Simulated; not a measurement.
# The cost of calculations on LaSF

The system is a crystal of composition LaSF. A run at the HSE06 level (6 atoms, 4×4×2 k mesh) took 19 s, on one NVIDIA H100 GPU and 2 threads of an AMD EPYC 7R13 (Zen 3). Every run below took under five minutes.

Cell: 6 atoms, space group P4/nmm, edges of 4.054, 4.054 and 6.972 Å, angles of 90°, 19.10 Å³ per atom. Single points with forces, stress and bands on a path, computed with an electronic-structure code. Settings: no spin polarisation.

| Method | Basis | k mesh | Gap (eV) | Pressure (GPa) | Largest force (eV/Å) | Wall time | Hardware | Notes |
| --- | --- | --- | --- | --- | --- | --- | --- | --- |
| PBE | PAW, 420 eV | 6×6×4 | 1.49 | 0.8 | 0.156 | 5.9 s | 2 threads, AMD EPYC 7R13 (Zen 3) |  |
| r²SCAN | PAW, 500 eV | 6×6×4 | 1.87 | 0.0 | 0.001 | 7.7 s | 2 threads, AMD EPYC 7R13 (Zen 3) |  |
| HSE06 | PAW, 420 eV | 4×4×2 | 2.41 | −0.5 | 0.078 | 19 s | 1 × NVIDIA H100 + 2 threads, AMD EPYC 7R13 (Zen 3) | also fields on a grid |
| PBE0 | PAW, 420 eV | 4×4×2 | 3.11 | −0.5 | 0.067 | 19 s | 1 × NVIDIA H100 + 2 threads, AMD EPYC 7R13 (Zen 3) |  |
| dielectric-dependent PBE hybrid | PAW, 420 eV | 4×4×2 | 2.64 | −0.2 | 0.095 | 37 s | 1 × NVIDIA H100 + 2 threads, AMD EPYC 7R13 (Zen 3) |  |

No ratio to PBE is drawn for the higher levels, since the runs differ in hardware or settings.

Starting cell: 6 atoms, space group P4/nmm, edges of 4.056, 4.056 and 7.025 Å, angles of 90°, 19.27 Å³ per atom. Relaxations of cell and atoms, run with an electronic-structure code. Settings: a 6×6×4 k mesh; no spin polarisation. Each one ran with 2 threads of an AMD EPYC 7R13 (Zen 3).

| Method | Basis | Relaxed volume (Å³/atom) | Gap (eV) | Wall time | Notes |
| --- | --- | --- | --- | --- | --- |
| PBEsol | PAW, 420 eV | 18.44 | 1.28 | 23 s |  |
| r²SCAN | PAW, 500 eV | 19.10 | 1.87 | 37 s | also fields on a grid |

No ratio is drawn from the two times, since the runs differ in settings.

Starting cell: 6 atoms, space group P4/nmm, edges of 4.066, 4.066 and 7.032 Å, angles of 90°, 19.38 Å³ per atom. Relaxation at fixed volume, run with an electronic-structure code. Settings: plane waves to 420 eV with PAW; a 4×4×4 k mesh; no spin polarisation. HSE06 took 2.4 min on 4 threads of an Arm Neoverse V1. Result: gap 2.41 eV.

The HSE06 (relaxation) run was launched with `dft run input.yaml --threads 4 --pin off --max-ram 8192MiB --backend cpu --events-out ev --progress --plain --runs-dir out`.

Times are wall-clock times, each measured once on a host shared with other jobs, which makes it rough. Other jobs may have used the GPU too. The times of the program are those of a development build of December 2026. Gaps are read on the k mesh, which can miss the band edges. The results hold for the settings shown, and need not be converged.
